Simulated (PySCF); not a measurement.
# How long does ωB97X take for C3H10Al?

C3H10Al (SMILES [CH3][AlH-]([CH3])[CH3]) has 14 atoms, and is taken here with a charge of −1 and with spin multiplicity 1. A run at the ωB97X-D3(BJ)/ma-def2-SVP level (126 basis functions) finished in 5.2 s in PySCF, on 1 thread of an Arm Neoverse V1.

Neighbour distances: Al–C 2.03 Å, Al–H 1.66 Å, C–H 1.11 Å. Single points, computed with PySCF 2.14.0 (with in-house routines). Settings: density fitting. Hardware for each run: 1 thread of an Arm Neoverse V1.
- PBE-D3(BJ) (6-311+G**, 156 functions): 11 s; energy −362.54052 hartree, HOMO–LUMO gap 3.99 eV
- ωB97X-D3(BJ) (ma-def2-SVP, 126 functions; continuum solvent, dimethylsulfoxide): 5.2 s; energy −362.84773 hartree, HOMO–LUMO gap 9.88 eV

No ratio is drawn from the two times, since the runs differ in settings.

Times are wall-clock times, each measured once on a shared host, where other jobs can slow it. The results hold for the settings shown, and need not be converged.
